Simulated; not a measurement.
# How long does r²SCAN take for CH2MgNSi?

CH2MgNSi (SMILES [C]1=[N+]2[SiH2][Mg-]12) has 6 atoms, and is taken here as neutral and with spin multiplicity 2. A run at the r²SCAN-D4/def2-SVP level (74 basis functions) needed 1.9 s, on 2 threads of an Intel Xeon at 2.7 GHz.

Neighbour distances include: Mg–Si 2.62 Å, Si–N 1.77 Å, Mg–N 2.56 Å, Mg–C 2.34 Å. Single points, computed with an electronic-structure code. Settings: unrestricted. Hardware for each run: 2 threads of an Intel Xeon at 2.7 GHz.

| Method | Basis | Energy (hartree) | Wall time | Notes |
| --- | --- | --- | --- | --- |
| r²SCAN-D4 | def2-SVP (74 functions) | −583.22476 | 1.9 s | no search from other starts |
| HF | STO-3G (30 functions) | −574.92805 | 0.39 s |  |

No cost ratio is given, since the runs differ in settings.

The r²SCAN-D4/def2-SVP run was launched with `dft run input.yaml --threads 2 --pin off --max-ram 4350MiB --events-out events.jsonl --progress --plain --runs-dir runs`.

Each time is the wall time of a single run on a shared host, where other jobs can slow it. The times of the program are those of a development build of December 2026. Unless noted, its times include a search for a lower state from other starts. The results hold for the settings shown, and need not be converged.
